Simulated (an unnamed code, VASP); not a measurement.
# How long does r²SCAN take for ZnS?

The system is a crystal of composition ZnS. A relaxation of cell and atoms at the r²SCAN+rVV10 level (8 atoms, 4×6×4 k mesh) finished in 2.7 min in the unnamed code, on 2 threads of an AMD EPYC 7R13 (Zen 3).

Starting cell: 8 atoms, space group Pnma, edges of 6.841, 3.887 and 6.565 Å, angles of 90°, 21.82 Å³ per atom. Relaxation of cell and atoms, run with the unnamed code. Settings: plane waves to 500 eV with PAW; a 4×6×4 k mesh; no spin polarisation. r²SCAN+rVV10 took 2.7 min on 2 threads of an AMD EPYC 7R13 (Zen 3). Result: relaxed volume 20.38 Å³/atom, gap 2.77 eV.

The cell is the same as at the start above. Single point with forces and stress, computed with VASP 6.6.1. Settings: plane waves to 520 eV with PAW (S, Zn); a 2×6×6 k mesh; no spin polarisation; PBEsol with 1 MPI rank on an Intel Xeon Platinum 8259CL (Cascade Lake). Result: gap 2.24 eV, pressure 0.2 GPa, largest force 0.018 eV/Å.

The r²SCAN+rVV10 run was launched with `dft run input.yaml --threads 2 --pin off --max-ram 29491MiB --backend cpu --events-out ev --progress --plain --runs-dir out`.

Each time is the wall time of a single run on a host shared with other jobs, which makes it rough. The unnamed code was a development build of December 2026, and later builds may differ in speed. Gaps are read on the k mesh, which can miss the band edges. The results hold for the settings shown, and need not be converged.
